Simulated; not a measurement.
Timings for CBeOS: HF and r²SCAN

CBeOS has 4 atoms, and is taken here as neutral and with spin multiplicity 3, which need not be its ground state. A run at the r²SCAN-D4/def2-SVP level (55 basis functions) took 4.2 s, on 2 threads of an Arm Neoverse V1. Every run below took under ten seconds.

Neighbour distances: Be–S 1.94 Å, C–O 1.21 Å, Be–O 1.63 Å, Be–C 1.70 Å. Single points, run with an electronic-structure code. Settings: unrestricted. Each run used 2 threads of an Arm Neoverse V1.

Method     Basis                    Energy (hartree)  Wall time  Notes
r²SCAN-D4  def2-SVP (55 functions)  −525.87307        4.2 s      no search from other starts
HF         STO-3G (24 functions)    −518.85303        0.34 s

No ratio is drawn from the two times, since the runs differ in settings.

The r²SCAN-D4/def2-SVP run was launched with:
    dft run input.yaml --threads 2 --pin off --max-ram 4350MiB --events-out events.jsonl --progress --plain --runs-dir runs

Each time is the wall time of a single run on a host shared with other jobs, which makes it rough. The program was a development build of December 2026, and later builds may differ in speed. Unless noted, its times include a search for a lower state from other starts. The results hold for the settings shown, and need not be converged.
